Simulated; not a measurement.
# Al2Sb: results and run times by method

Al2Sb has 3 atoms, and is taken here with a charge of −1 and with spin multiplicity 3, which need not be its ground state. A run at the PBE0-D4/def2-TZVPD level (142 basis functions) finished in 4.9 s, on 4 threads of an Arm Neoverse V1. Every run below took under ten seconds.

Neighbour distances: Al–Sb 2.63 Å, Al–Al 2.58 Å. Single points, run with an electronic-structure code. Settings: def2-TZVPD (142 functions); unrestricted; no search from other starts; core potential. Each run used 4 threads of an Arm Neoverse V1.
- PBE-D4 (started from an earlier run): 2.1 s; energy −724.91061 hartree
- r²SCAN-D4 (started from an earlier run): 6.0 s; energy −725.21442 hartree
- PBE0-D4: 4.9 s; energy −724.95849 hartree

No ratio to PBE-D4 is drawn for r²SCAN-D4 or PBE0-D4, because of different settings or a start from an earlier run. The highest filled level lies above zero in at least one run, where the extra charge is then held only by the finite basis.

The PBE0-D4 run was launched with `dft run in.yaml --threads 4 --pin off --events-out ev --progress --plain --max-ram 3916MiB`.

Each time is the wall time of a single run on a host shared with other jobs, which makes it rough. The program was a development build of December 2026, and later builds may differ in speed. The results hold for the settings shown, and need not be converged.
